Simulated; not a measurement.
# InAlN2: results and run times by method

The system is a crystal of composition InAlN2. A run at the HSE06 level (8 atoms, 4×4×4 k mesh) needed 1.8 min, on 4 threads of an Arm Neoverse V2. Every run below took under five minutes.

Cell: 8 atoms, space group Pmc2_1, edges of 3.294, 5.771 and 5.371 Å, angles of 90°, 12.76 Å³ per atom. Single points with forces, stress and bands on a path, run with an electronic-structure code. Settings: no spin polarisation. Each run used 4 threads of an Arm Neoverse V2.

| Method | Basis | k mesh | Gap (eV) | Pressure (GPa) | Largest force (eV/Å) | Wall time | Notes |
| --- | --- | --- | --- | --- | --- | --- | --- |
| PBE | PAW, 420 eV | 8×4×6 | 1.39 | 4.3 | 0.058 | 11 s | also fields on a grid |
| r²SCAN | PAW, 500 eV | 8×4×6 | 1.78 | 0.0 | 0.005 | 15 s |  |
| HSE06 | PAW, 420 eV | 4×4×4 | 2.52 | −1.1 | 0.162 | 1.8 min | also fields on a grid |
| PBE0 | PAW, 420 eV | 4×4×4 | 3.21 | −1.2 | 0.166 | 1.7 min |  |

No ratio to PBE is drawn for r²SCAN, HSE06 or PBE0, since the runs differ in settings.

Starting cell: 8 atoms, space group Pmc2_1, edges of 3.322, 5.815 and 5.423 Å, angles of 90°, 13.10 Å³ per atom. Relaxation of cell and atoms, run with an electronic-structure code. Settings: plane waves to 500 eV with PAW; an 8×4×4 k mesh; no spin polarisation. r²SCAN took 37 s on 4 threads of an Arm Neoverse V2. Result: relaxed volume 12.76 Å³/atom, gap 1.78 eV.

The HSE06 run was launched with `dft run input.yaml --threads 4 --pin off --max-ram 6451MiB --backend cpu --events-out ev --progress --plain --runs-dir out`.

Each time is the wall time of a single run on a shared host, where other jobs can slow it. The program was a development build of December 2026, and later builds may differ in speed. Gaps are read on the k mesh, which can miss the band edges. Results belong to these settings; their convergence is not shown here.
